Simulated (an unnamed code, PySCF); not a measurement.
# How long does CCSD(T) take for C4H8O?

C4H8O (SMILES CC=COC) has 13 atoms, and is taken here as neutral and with spin multiplicity 1. A run at the CCSD(T)/def2-TZVPP level (267 basis functions) needed 50 s in the unnamed code, on 4 threads of an AMD EPYC 9R45 (Zen 5). Every run below took under a minute.

Neighbour distances: C–O 1.35 to 1.41 Å, C–C 1.33 to 1.49 Å, C–H 1.08 to 1.10 Å. Single points, run with the unnamed code. Hardware for each run: 4 threads of an AMD EPYC 9R45 (Zen 5).

| Method | Basis | Energy (hartree) | Correlation energy (hartree) | HOMO–LUMO gap (eV) | Dipole (D) | Wall time | Notes |
| --- | --- | --- | --- | --- | --- | --- | --- |
| LDA | def2-TZVPP (267 functions) | −230.49378 | – | 4.88 | – | 0.50 s |  |
| revPBE-D4 | def2-TZVPP (267 functions) | −232.47501 | – | 4.99 | – | 0.75 s |  |
| B97M-V | def2-TZVPP (267 functions) | −232.49979 | – | 5.50 | – | 2.5 s |  |
| r²SCAN-D4 | def2-TZVPP (267 functions) | −232.38360 | – | 5.42 | 1.26 | 1.4 s | also forces |
| HSE06-D4 | def2-TZVPP (267 functions) | −232.23558 | – | 6.36 | – | 1.1 s |  |
| PBE0-D4 | def2-TZVPP (267 functions) | −232.24917 | – | 7.15 | – | 0.90 s |  |
| ωB97X-V | def2-TZVPP (267 functions) | −232.44682 | – | 11.64 | – | 2.3 s |  |
| B2PLYP | def2-TZVPP (267 functions) | −232.32018 | – | – | – | 1.8 s | 5 frozen orbitals |
| MP2 | def2-QZVPP (525 functions) | −232.03115 | −0.97265 | – | – | 8.0 s | 5 frozen orbitals |
| RPA@PBE | def2-TZVPP (267 functions) | −232.48999 | −1.49494 | – | – | 1.9 s | 5 frozen orbitals |
| CCSD(T) | def2-TZVPP (267 functions) | −232.03989 | −0.99232 | – | – | 50 s | 5 frozen orbitals |

At the same numerical settings on the same kind of machine, B2PLYP/def2-TZVPP took about 0.73 times as long as B97M-V/def2-TZVPP, RPA@PBE/def2-TZVPP about 0.76 times and CCSD(T)/def2-TZVPP about 20 times. A ratio under one can come from fewer iterations or a quieter host. No ratio to B97M-V/def2-TZVPP is drawn for PBE0-D4/def2-TZVPP or MP2/def2-QZVPP, because of different settings or a very short run.

Another geometry was used too. Neighbour distances: C–O 1.37 to 1.40 Å, C–C 1.33 to 1.49 Å, C–H 1.08 to 1.10 Å. NMR calculations, run with PySCF 2.14.0 (with in-house routines). Settings: pcSseg-1 (125 functions); density fitting. Each one ran with 1 thread of an Arm Neoverse V1.

| Method | Mean C shielding (ppm) | Mean H shielding (ppm) | HOMO–LUMO gap (eV) |
| --- | --- | --- | --- |
| PW91 | 98.1 | 28.22 | 5.02 |
| X3LYP | 97.7 | 28.41 | 6.92 |

The CCSD(T)/def2-TZVPP run was launched with `dft run in.yaml --threads 4 --pin off --events-out ev --progress --plain --max-ram 10444MiB`.

Each time is the wall time of a single run on a host shared with other jobs, which makes it rough. The times of the unnamed code are those of a development build of December 2026. Unless noted, its times include a search for a lower state from other starts. Results belong to these settings; their convergence is not shown here.
